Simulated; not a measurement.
# The cost of calculations on C4H5BrN2O

C4H5BrN2O (SMILES COc1cn[nH]c1Br) has 13 atoms, and is taken here as neutral and with spin multiplicity 1. A run at the CCSD(T)/def2-SVP level (155 basis functions) needed 59 s, on 4 threads of an Arm Neoverse V1. Every run below took under five minutes.

Neighbour distances include: C–Br 1.86 Å, C–O 1.34 to 1.41 Å, N–N 1.33 Å, C–N 1.34 to 1.36 Å. Single points, computed with an electronic-structure code. Hardware for each run: 4 threads of an Arm Neoverse V1.
- MP2 (def2-TZVPP, 335 functions; 16 frozen orbitals): 13 s; energy −2912.18652 hartree, correlation energy −1.56338 hartree
- CCSD(T) (def2-SVP, 155 functions; 16 frozen orbitals): 59 s; energy −2911.27197 hartree, correlation energy −1.35335 hartree

No cost ratio is given, since the runs differ in settings.

Another geometry was used too. Neighbour distances include: C–Br 1.87 Å, C–O 1.35 to 1.41 Å, N–N 1.32 Å, C–N 1.32 to 1.36 Å. Single point, computed with an electronic-structure code. Settings: def2-SVP (155 functions); no search from other starts. r²SCAN-D4 took 2.5 s on 4 threads of an Arm Neoverse V1. Result: energy −2913.51572 hartree.

The CCSD(T)/def2-SVP run was launched with `dft run input.yaml --threads 4 --pin off --max-ram 7830MiB --events-out events.jsonl --progress --plain --runs-dir runs`.

Each time is the wall time of a single run on a host shared with other jobs, which makes it rough. The program was a development build of December 2026, and later builds may differ in speed. Unless noted, its times include a search for a lower state from other starts. Results belong to these settings; their convergence is not shown here.
